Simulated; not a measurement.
# Timings for B17N17F: PBE, HSE06 and more

The system is a supercell of composition B17N17F with a charge of −1 per cell. A run at the HSE06 level (35 atoms, 1×1×1 shifted k mesh) took 12 s, on 8 threads of an Arm Neoverse V1, building on an earlier run. Every run below took under a minute.

Cell: 35 atoms, edges of 7.465, 7.465 and 6.495 Å, angles of 90°, 90° and 120°, 8.96 Å³ per atom. Single points with forces, run with an electronic-structure code. Settings: a 1×1×1 shifted k mesh; no spin polarisation. Hardware for each run: 8 threads of an Arm Neoverse V1.
- PBE (plane waves to 550 eV with PAW (an earlier set)): 2.2 s; gap 2.11 eV, largest force 0.026 eV/Å
- r²SCAN (plane waves to 500 eV with PAW (an earlier set)): 3.0 s; gap 2.58 eV, largest force 0.346 eV/Å
- HSE06 (plane waves to 420 eV with PAW (an earlier set); started from an earlier run; also populations and analysis of states): 12 s; gap 3.53 eV, largest force 0.504 eV/Å

No ratio to PBE is drawn for r²SCAN or HSE06, since the runs differ in settings.

The HSE06 run was launched with `dft run input.yaml --threads 8 --pin off --max-ram 18841MiB --backend cpu --events-out ev --progress --plain --runs-dir out`.

Each time is the wall time of a single run on a shared host, where other jobs can slow it. The program was a development build of December 2026, and later builds may differ in speed. Gaps lie between the cell's highest filled and lowest empty level on the k mesh. The 1×1×1 mesh is coarse, and a denser one would cost more. The results hold for the settings shown, and need not be converged.
